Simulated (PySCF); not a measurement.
# Timings for C6H9N: PW91 and PBE0

C6H9N (SMILES [H]N=CC(C)=CC=C) has 16 atoms, and is taken here as neutral and with spin multiplicity 1. An NMR calculation at the PBE0/pcSseg-1 level (164 basis functions) needed 21 s in PySCF, on 1 thread of an Arm Neoverse V1. Every run below took under a minute.

Neighbour distances: C–N 1.26 Å, C–C 1.33 to 1.49 Å, N–H 1.02 Å, C–H 1.08 to 1.10 Å. NMR calculations with field gradients, run with PySCF 2.14.0 (with in-house routines). Settings: pcSseg-1 (164 functions); density fitting. Each one ran with 1 thread of an Arm Neoverse V1.

| Method | Mean C shielding (ppm) | Mean H shielding (ppm) | HOMO–LUMO gap (eV) | Wall time | Notes |
| --- | --- | --- | --- | --- | --- |
| PW91 | 56.1 | 25.97 | 3.23 | 32 s | also a triplet excitation |
| PBE0 | 60.7 | 26.02 | 5.01 | 21 s |  |

No cost ratio is given, since the runs differ in settings.

Each time is the wall time of a single run on a host shared with other jobs, which makes it rough. The results hold for the settings shown, and need not be converged.
